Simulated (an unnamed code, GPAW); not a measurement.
# The cost of calculations on RuS

The system is a crystal of composition RuS. A run at the r²SCAN level (2 atoms, 6×6×6 k mesh) needed 2.4 min in GPAW, on 1 thread of an AMD EPYC 7571.

Cell: 2 atoms, space group Pm-3m, edges of 3.032 Å, angles of 90°, 13.94 Å³ per atom. Single point with forces, stress and populations, computed with the unnamed code. Settings: all-electron LAPW; a 9×9×9 k mesh; no spin polarisation; PBE. Result: no gap, pressure −7.9 GPa.

The cell is the same as above. Single point with stress, computed with GPAW 26.7.0. Settings: plane waves to 600 eV with PAW; a 6×6×6 k mesh; spin-polarised. r²SCAN took 2.4 min on 1 thread of an AMD EPYC 7571. Result: no gap, pressure −8.1 GPa, net moment 0.02 μB.

The r²SCAN run was launched with `OMP_NUM_THREADS=1 python run.py`.

Each time is the wall time of a single run on a shared host, where other jobs can slow it. The unnamed code was a development build of December 2026. Results belong to these settings; their convergence is not shown here.
